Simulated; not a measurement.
Timings for InAl15O24: PBE, HSE06 and more

The system is a supercell of composition InAl15O24 with a charge of −1 per cell. A run at the HSE06 level (40 atoms, 1×1×1 shifted k mesh) needed 33 s, on one NVIDIA H100 GPU and 2 threads of an AMD EPYC 7R13 (Zen 3), building on an earlier run. Every run below took under a minute.

Cell: 40 atoms, edges of 5.181, 10.361 and 10.361 Å, angles of 55.3°, 8.76 Å³ per atom. Single points with forces, run with an electronic-structure code. Settings: a 1×1×1 shifted k mesh; spin-polarised; total moment held. Each one ran with one NVIDIA H100 GPU and 2 threads of an AMD EPYC 7R13 (Zen 3).

Method  Basis                         Gap (eV)  Largest force (eV/Å)  Net moment (μB)  Wall time  Notes
PBE     PAW (an earlier set), 550 eV  0.45      0.031                 1.00             2.7 s
r²SCAN  PAW (an earlier set), 500 eV  0.80      0.120                 1.00             3.8 s
HSE06   PAW (an earlier set), 420 eV  1.55      0.154                 1.00             33 s       started from an earlier run; also populations, field gradients and analysis of states

No ratio to PBE is drawn for r²SCAN or HSE06, since the runs differ in settings. At one k point in this cell, the results of HSE06 may be off.

Times are wall-clock times, each measured once on a shared host, where other jobs can slow it. Other jobs may have used the GPU too. The program was a development build of December 2026, and later builds may differ in speed. With spin, its times can include a search for a lower state. Gaps lie between the cell's highest filled and lowest empty level on the k mesh. The 1×1×1 mesh is coarse, and a denser one would cost more. The results hold for the settings shown, and need not be converged.
